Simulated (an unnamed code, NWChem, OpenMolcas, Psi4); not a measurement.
# Si2H2OF2 at 16 levels of theory: results, times and hardware

Si2H2OF2 has 7 atoms, and is taken here with a charge of +1 and with spin multiplicity 2. A run at the CCSD(T)/def2-SVP level (88 basis functions) finished in 97 s in the unnamed code, on 1 thread of an Arm Neoverse V2.

Neighbour distances: Si–Si 2.17 Å, Si–F 1.58 Å, Si–O 1.65 to 1.72 Å, Si–H 1.48 Å. Single points, run with the unnamed code. Settings: def2-SVP (88 functions); unrestricted. Each one ran with 1 thread of an Arm Neoverse V2.

| Method | Energy (hartree) | Correlation energy (hartree) | Wall time | Notes |
| --- | --- | --- | --- | --- |
| BLYP | −854.44442 | – | 12 s |  |
| PBE | −853.90913 | – | 12 s |  |
| r²SCAN | −854.30196 | – | 33 s |  |
| HF | −852.15113 | – | 5.1 s |  |
| B3LYP | −854.50014 | – | 16 s |  |
| PBE0 | −853.95288 | – | 17 s |  |
| ωB97M-V | −854.35803 | – | 2.5 min |  |
| B2PLYP | −854.00903 | – | 26 s | 13 frozen orbitals |
| MP2 | −852.86870 | −0.71757 | 5.7 s | 13 frozen orbitals |
| RPA@PBE | −853.20073 | −1.11573 | 19 s | 13 frozen orbitals |
| CCSD(T) | −852.91092 | −0.75978 | 97 s | 13 frozen orbitals |

No ratio to PBE is drawn for the higher levels, because of different settings or searches for a lower state. MP2 gives 94 % of the correlation energy of CCSD(T).

The geometry is the same as above. Single points, computed with Psi4 1.11. Settings: def2-SVP (88 functions); unrestricted.

| Method | Energy (hartree) | Correlation energy (hartree) | Hardware | Notes |
| --- | --- | --- | --- | --- |
| SVWN5 | −850.36713 | – | 1 thread, Intel Xeon 6975P-C (Granite Rapids) | also forces |
| TPSS | −854.53944 | – | 1 thread, Intel Xeon 6975P-C (Granite Rapids) | also forces |
| HF | −852.15113 | – | 1 thread, Intel Xeon Platinum 8488C (Sapphire Rapids) | also forces |
| HSE06 | −854.00831 | – | 1 thread, Intel Xeon 6975P-C (Granite Rapids) | also forces |
| B2PLYP | −854.00906 | – | 1 thread, Intel Xeon 6975P-C (Granite Rapids) | 13 frozen orbitals; density fitting for correlation |
| MP2 | −852.86870 | −0.71757 | 1 thread, Intel Xeon Platinum 8488C (Sapphire Rapids) | 13 frozen orbitals |
| MP3 | −852.87469 | −0.72356 | 1 thread, Intel Xeon 6975P-C (Granite Rapids) | 13 frozen orbitals |
| CCSD | −852.89353 | −0.74240 | 1 thread, Intel Xeon 6975P-C (Granite Rapids) | 13 frozen orbitals |

MP2 gives 97 % of the correlation energy of CCSD.

The geometry is the same as above. Single points, run with OpenMolcas 26.06. Settings: def2-SVP (88 functions). Hardware for each run: 1 thread of an AMD EPYC 7R43 (Zen 3).

| Method | Energy (hartree) | Notes |
| --- | --- | --- |
| PBE | −853.90913 | unrestricted |
| r²SCAN | −854.30197 | unrestricted |
| HF | −852.15113 | unrestricted |
| B3LYP | −854.50014 | unrestricted |
| CCSD(T) | −852.91103 | 13 frozen orbitals; restricted open-shell |

The geometry is the same as above. Single points, run with NWChem 7.3.0. Settings: def2-SVP (88 functions); unrestricted.

| Method | Energy (hartree) | Correlation energy (hartree) | Hardware | Notes |
| --- | --- | --- | --- | --- |
| SVWN5 | −850.36714 | – | 1 thread, AMD EPYC 9R45 (Zen 5) |  |
| HF | −852.15113 | – | 1 thread, Intel Xeon Platinum 8488C (Sapphire Rapids) |  |
| PBE0 | −853.95288 | – | 1 thread, AMD EPYC 9R45 (Zen 5) |  |
| MP2 | −852.86870 | −0.71757 | 1 thread, AMD EPYC 9R45 (Zen 5) | 13 frozen orbitals |

The CCSD(T) (unnamed code) run was launched with `dft run job.yaml --threads 1 --pin off --max-ram 3480MiB --events-out events.jsonl --progress --plain --runs-dir runs`.

Each time is the wall time of a single run on a shared host, where other jobs can slow it. The unnamed code was a development build of December 2026, and later builds may differ in speed. Unless noted, its times include a search for a lower state from other starts. The results hold for the settings shown, and need not be converged.
